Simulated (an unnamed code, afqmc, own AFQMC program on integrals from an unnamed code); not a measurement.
# Timings for C3H10O2SiZn: PBE and more

C3H10O2SiZn has 17 atoms, and is taken here as neutral and with spin multiplicity 1. A run at the AFQMC/CISD/def2-SVP level (169 basis functions) finished in afqmc, on one NVIDIA H100 GPU and 4 threads of an AMD EPYC 7R13 (Zen 3), building on an earlier run.

Neighbour distances include: Zn–O 1.76 to 1.77 Å, Si–O 1.64 Å, C–O 1.40 Å, C–C 1.52 Å. Single points, run with the unnamed code.

| Method | Basis | Energy (hartree) | Correlation energy (hartree) | Wall time | Hardware | Notes |
| --- | --- | --- | --- | --- | --- | --- |
| PBE | def2-SVP (169 functions) | −2338.42509 | – | 5.5 s | 2 threads, AMD EPYC 7R13 (Zen 3) | unrestricted |
| r²SCAN | def2-SVP (169 functions) | −2338.99811 | – | 11 s | 2 threads, AMD EPYC 7R13 (Zen 3) | unrestricted |
| HF | def2-SVP (169 functions) | −2335.41884 | – | 1.1 s | 1 × NVIDIA H100 + 2 threads, AMD EPYC 7R13 (Zen 3) | unrestricted |
| B3LYP | def2-SVP (169 functions) | −2339.25932 | – | 7.5 s | 2 threads, AMD EPYC 7R13 (Zen 3) | unrestricted |
| PBE0 | def2-SVP (169 functions) | −2338.50824 | – | 7.5 s | 2 threads, AMD EPYC 7R13 (Zen 3) | unrestricted |
| ωB97M-V | def2-SVP (169 functions) | −2338.94403 | – | 25 s | 2 threads, AMD EPYC 7R13 (Zen 3) | unrestricted |
| B2PLYP | def2-SVP (169 functions) | −2338.44883 | – | 10 s | 2 threads, AMD EPYC 7R13 (Zen 3) | 19 frozen orbitals; unrestricted |
| CCSD(T) | def2-TZVPP (401 functions) | −2337.78326 | −1.69825 | 22 s | 1 × NVIDIA H100 + 2 threads, AMD EPYC 7R13 (Zen 3) | 19 frozen orbitals |

No ratio to PBE/def2-SVP is drawn for the higher levels, because of different hardware or settings or searches for a lower state.

The geometry is the same as above. Single point, run with afqmc (an in-house AFQMC program). Settings: def2-SVP (169 functions); 50 correlated electrons; integrals made beforehand; AFQMC/CISD (phaseless, with the CISD trial state; statistical error 1.03 millihartree). Result: energy −2336.70465 hartree.

Neighbour distances at the start include: Zn–O 1.73 Å, Si–O 1.61 Å, C–O 1.39 Å, C–C 1.53 Å. Geometry optimisation, computed with the unnamed code. Settings: def2-SVP (169 functions). PBE0 took 25 s on one NVIDIA H100 GPU and 2 threads of an AMD EPYC 7R13 (Zen 3). Result: energy −2338.50824 hartree, dipole 1.80 D.

The AFQMC/CISD/def2-SVP run was launched with `afqmc ham --method phaseless --trial cisd --walkers 500 --populations 10 --least-time 60 --time-step 0.005 --steps-per-block 50 --equilibration-blocks 40 --max-blocks 4000 --target-error 0.00042 --factor-cut 1e-05 --seed 2227 --release-times 0.21,0.42,0.63,0.9 --release-step 0.03 --release-every 5 --taylor-order 6`.

Each time is the wall time of a single run on a shared host, where other jobs can slow it. Other jobs may have used the GPU too. The times of the unnamed code are those of a development build of December 2026. Unless noted, its times include a search for a lower state from other starts. Results belong to these settings; their convergence is not shown here.
